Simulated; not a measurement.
# How long does r²SCAN take for Ga63SiAs64?

The system is a supercell of composition Ga63SiAs64 with a charge of +2 per cell. A run at the r²SCAN level (128 atoms, 1×1×1 shifted k mesh) took 27 s, on one NVIDIA GB200 GPU and 8 threads of an Arm Neoverse V2.

Cell: 128 atoms, edges of 16.009 Å, angles of 60°, 22.67 Å³ per atom. Single point with forces, populations and analysis of states, run with an electronic-structure code. Settings: plane waves to 500 eV with PAW; a 1×1×1 shifted k mesh; spin-polarised; symmetry off. r²SCAN took 27 s on one NVIDIA GB200 GPU and 8 threads of an Arm Neoverse V2. Result: no gap, largest force 0.041 eV/Å.

Starting cell: 128 atoms, edges of 16.009 Å, angles of 60°, 22.67 Å³ per atom. Its atoms' positions may differ from those above. Relaxation of the atoms, run with an electronic-structure code. Further output: populations. Settings: plane waves to 420 eV with PAW; a 1×1×1 shifted k mesh; spin-polarised; symmetry off. PBEsol took 15 s on one NVIDIA GB200 GPU and 8 threads of an Arm Neoverse V2. Result: no gap.

The r²SCAN run was launched with `dft run in.yaml --threads 8 --pin off --max-ram 118750MiB --runs-dir r --events-out ev --progress --plain --backend cuda --devices 0, --max-vram 170GiB`.

Each time is the wall time of a single run on a shared host, where other jobs can slow it. Other jobs may have used the GPU too. The program was a development build of December 2026, and later builds may differ in speed. With spin, its times can include a search for a lower state. The 1×1×1 mesh is coarse, and a denser one would cost more. Some runs may not have reached the lowest state. The results hold for the settings shown, and need not be converged.
